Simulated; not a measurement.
# C2H3Br2F at 11 levels of theory: results, times and hardware

C2H3Br2F (SMILES FC(Br)CBr) has 8 atoms, and is taken here as neutral and with spin multiplicity 1. A run at the CCSD(T)/def2-TZVPP level (231 basis functions) finished in 5.2 min, on 4 threads of an Arm Neoverse V1.

Neighbour distances: C–Br 1.94 to 1.95 Å, C–F 1.35 Å, C–C 1.50 Å, C–H 1.09 Å. Single points, run with an electronic-structure code. Each run used 4 threads of an Arm Neoverse V1.

| Method | Basis | Energy (hartree) | Correlation energy (hartree) | HOMO–LUMO gap (eV) | Dipole (D) | Wall time | Notes |
| --- | --- | --- | --- | --- | --- | --- | --- |
| BLYP-D4 | def2-TZVPP (231 functions) | −5326.26513 | – | 5.06 | – | 2.4 s |  |
| revPBE-D4 | def2-TZVPP (231 functions) | −5325.76814 | – | 5.16 | – | 2.5 s |  |
| B97M-V | def2-TZVPP (231 functions) | −5325.28517 | – | 5.88 | – | 14 s |  |
| r²SCAN-D4 | def2-TZVPP (231 functions) | −5326.13057 | – | 5.64 | 1.27 | 6.5 s | also forces |
| CAM-B3LYP-D4 | def2-TZVPP (231 functions) | −5326.43567 | – | 9.93 | – | 5.5 s |  |
| HSE06-D4 | def2-TZVPP (231 functions) | −5325.46851 | – | 6.67 | – | 4.7 s |  |
| PBE0-D4 | def2-TZVPP (231 functions) | −5325.46831 | – | 7.45 | – | 4.4 s |  |
| B2PLYP | def2-TZVPP (231 functions) | −5325.35442 | – | – | – | 7.5 s | 21 frozen orbitals |
| MP2 | def2-QZVPP (439 functions) | −5323.74908 | −1.82166 | – | – | 27 s | 21 frozen orbitals |
| RPA@PBE | def2-TZVPP (231 functions) | −5323.49022 | −1.73512 | – | – | 6.5 s | 21 frozen orbitals |
| CCSD(T) | def2-TZVPP (231 functions) | −5323.02626 | −1.20524 | – | – | 5.2 min | 21 frozen orbitals |

At the same numerical settings on the same kind of machine, B2PLYP/def2-TZVPP took about 3.2 times as long as BLYP-D4/def2-TZVPP, RPA@PBE/def2-TZVPP about 2.8 times and CCSD(T)/def2-TZVPP about 130 times. No ratio to BLYP-D4/def2-TZVPP is drawn for r²SCAN-D4/def2-TZVPP or MP2/def2-QZVPP, since the runs differ in settings.

The CCSD(T)/def2-TZVPP run was launched with `dft run in.yaml --threads 4 --pin off --events-out ev --progress --plain --max-ram 10444MiB`.

Each time is the wall time of a single run on a host shared with other jobs, which makes it rough. The times of the program are those of a development build of December 2026. Unless noted, its times include a search for a lower state from other starts. Results belong to these settings; their convergence is not shown here.
